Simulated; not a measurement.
# Timings for C2H5NSiZn: PBE, CCSD(T) and more

C2H5NSiZn has 10 atoms, and is taken here as neutral and with spin multiplicity 1. A run at the CCSD(T)/def2-TZVPP level (269 basis functions) finished in 14 s, on one NVIDIA H100 GPU and 2 threads of an AMD EPYC 7R13 (Zen 3). Every run below took under five minutes.

Neighbour distances include: Zn–Si 2.85 Å, Si–C 1.74 Å, C–N 1.28 to 1.37 Å, Si–H 1.48 Å. Single points, computed with an electronic-structure code.

| Method | Basis | Energy (hartree) | Correlation energy (hartree) | HOMO–LUMO gap (eV) | Dipole (D) | Wall time | Hardware | Notes |
| --- | --- | --- | --- | --- | --- | --- | --- | --- |
| PBE-D4 | def2-TZVPP (269 functions) | −2202.26516 | – | 1.92 | 1.44 | 5.0 s | 2 threads, AMD EPYC 7R13 (Zen 3) | also forces |
| r²SCAN-D4 | def2-TZVPP (269 functions) | −2202.71294 | – | 2.08 | 1.36 | 8.5 s | 2 threads, AMD EPYC 7R13 (Zen 3) | also forces |
| B3LYP-D4 | def2-TZVPP (269 functions) | −2202.93303 | – | 2.97 | 1.46 | 11 s | 2 threads, AMD EPYC 7R13 (Zen 3) | also forces |
| PBE0-D4 | def2-TZVPP (269 functions) | −2202.30694 | – | 3.21 | – | 7.0 s | 2 threads, AMD EPYC 7R13 (Zen 3) |  |
| ωB97M-V | def2-TZVPP (269 functions) | −2202.64755 | – | 6.62 | 1.61 | 22 s | 2 threads, AMD EPYC 7R13 (Zen 3) | also forces |
| B2PLYP | def2-TZVPP (269 functions) | −2202.31763 | – | – | – | 12 s | 2 threads, AMD EPYC 7R13 (Zen 3) | 17 frozen orbitals |
| MP2 | def2-QZVPP (491 functions) | −2201.07206 | −1.23125 | – | – | 8.5 s | 1 × NVIDIA H100 + 2 threads, AMD EPYC 7R13 (Zen 3) | 17 frozen orbitals |
| CCSD(T) | def2-TZVPP (269 functions) | −2200.97548 | −1.18973 | – | – | 14 s | 1 × NVIDIA H100 + 2 threads, AMD EPYC 7R13 (Zen 3) | 17 frozen orbitals |

On like hardware and at like settings, r²SCAN-D4/def2-TZVPP took about 1.7 times as long as PBE-D4/def2-TZVPP, and ωB97M-V/def2-TZVPP about 4.3 times. No ratio to PBE-D4/def2-TZVPP is drawn for some of the others, since the runs differ in hardware or settings.

Neighbour distances at the start include: Zn–Si 2.71 Å, Si–C 1.79 Å, C–N 1.30 to 1.36 Å, Si–H 1.50 Å. Geometry optimisation, run with an electronic-structure code. Settings: def2-TZVP (208 functions). PBE0-D4 took 75 s on one NVIDIA H100 GPU and 2 threads of an AMD EPYC 7R13 (Zen 3). Result: energy −2202.30545 hartree, dipole 1.55 D.

The CCSD(T)/def2-TZVPP run was launched with `dft run in.yaml --threads 2 --pin off --events-out ev --progress --plain --max-ram 32768MiB --backend cuda --devices 0, --max-vram 18GiB`.

Each time is the wall time of a single run on a shared host, where other jobs can slow it. Other jobs may have used the GPU too. The times of the program are those of a development build of December 2026. Unless noted, its times include a search for a lower state from other starts. The results hold for the settings shown, and need not be converged.
